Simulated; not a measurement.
# What HF and r²SCAN cost for CH2AlClSi

CH2AlClSi (SMILES [Cl][Al]1[CH2][Si]1) has 6 atoms, and is taken here as neutral and with spin multiplicity 3, which need not be its ground state. A run at the r²SCAN-D4/def2-SVP level (78 basis functions) finished in 2.8 s, on 1 thread of an Intel Xeon Platinum 8488C (Sapphire Rapids). Every run below took under ten seconds.

Neighbour distances include: Al–Cl 2.06 Å, Al–Si 2.37 Å, Si–C 1.98 Å, Al–C 2.06 Å. Single points, run with an electronic-structure code. Settings: unrestricted. Each run used 1 thread of an Intel Xeon Platinum 8488C (Sapphire Rapids).

| Method | Basis | Energy (hartree) | Wall time | Notes |
| --- | --- | --- | --- | --- |
| r²SCAN-D4 | def2-SVP (78 functions) | −1030.95871 | 2.8 s | no search from other starts |
| HF | STO-3G (34 functions) | −1017.71129 | 0.42 s |  |

No cost ratio is given, since the runs differ in settings.

The r²SCAN-D4/def2-SVP run was launched with `dft run input.yaml --threads 1 --pin off --max-ram 2610MiB --events-out events.jsonl --progress --plain --runs-dir runs`.

Times are wall-clock times, each measured once on a shared host, where other jobs can slow it. The times of the program are those of a development build of December 2026. Unless noted, its times include a search for a lower state from other starts. The results hold for the settings shown, and need not be converged.
